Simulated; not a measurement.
# The cost of calculations on GaSiNH8O2

GaSiNH8O2 has 13 atoms, and is taken here as neutral and with spin multiplicity 1. A geometry optimisation at the PBE0-D4/def2-SVP level (132 basis functions) took 43 s, on 4 threads of an Intel Xeon Platinum 8488C (Sapphire Rapids). Every run below took under a minute.

Neighbour distances at the start include: Ga–O 1.78 Å, Ga–N 1.88 Å, Si–H 1.48 to 1.50 Å, O–H 0.96 to 0.97 Å. No bond of normal length joins GaNH4O2 and SiH4, which come within 2.17 Å. Geometry optimisation, computed with an electronic-structure code. Settings: def2-SVP (132 functions). PBE0-D4 took 43 s on 4 threads of an Intel Xeon Platinum 8488C (Sapphire Rapids). Result: energy −2423.31895 hartree, dipole 2.13 D.

Neighbour distances at the start include: Ga–O 1.76 to 1.78 Å, Ga–N 1.80 Å, Si–H 1.48 to 1.51 Å, O–H 0.98 Å. No bond of normal length joins GaNH4O2 and SiH4, which come within 2.01 Å. Geometry optimisation, run with an electronic-structure code. Settings: def2-SVP (132 functions). LDA took 13 s on 4 threads of an Intel Xeon 6975P-C (Granite Rapids). Result: energy −2418.13858 hartree, dipole 2.41 D.

The PBE0-D4 run was launched with `dft run input.yaml --threads 4 --pin off --max-ram 5120MiB --backend cpu --events-out ev --progress --plain --runs-dir out`.

Times are wall-clock times, each measured once on a shared host, where other jobs can slow it. The times of the program are those of a development build of December 2026. Unless noted, its times include a search for a lower state from other starts. The results hold for the settings shown, and need not be converged.
